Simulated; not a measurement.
SnBr4 at 2 levels of theory: results, times and hardware

The system is a crystal of composition SnBr4. A run at the r²SCAN level (10 atoms, 4×4×4 k mesh) took 40 s, on 1 thread of an Intel Xeon Platinum 8375C (Ice Lake).

Cell: 10 atoms, space group Fd-3m, edges of 9.394 Å, angles of 60°, 58.63 Å³ per atom. Single points with forces and stress, run with an electronic-structure code. Settings: no spin polarisation. Each one ran with 1 thread of an Intel Xeon Platinum 8375C (Ice Lake).

Method  Basis        k mesh  Gap (eV)  Pressure (GPa)  Largest force (eV/Å)  Wall time
PBE     PAW, 420 eV  2×2×2   2.73      0.0             0.004                 6.2 s
r²SCAN  PAW, 500 eV  4×4×4   3.22      −0.7            0.305                 40 s

No cost ratio is given, since the runs differ in settings.

The r²SCAN run was launched with:
    dft run input.yaml --threads 1 --pin off --max-ram 2560MiB --backend cpu --events-out ev --progress --plain --runs-dir out

Each time is the wall time of a single run on a host shared with other jobs, which makes it rough. The program was a development build of December 2026, and later builds may differ in speed. Gaps are read on the k mesh, which can miss the band edges. Results belong to these settings; their convergence is not shown here.
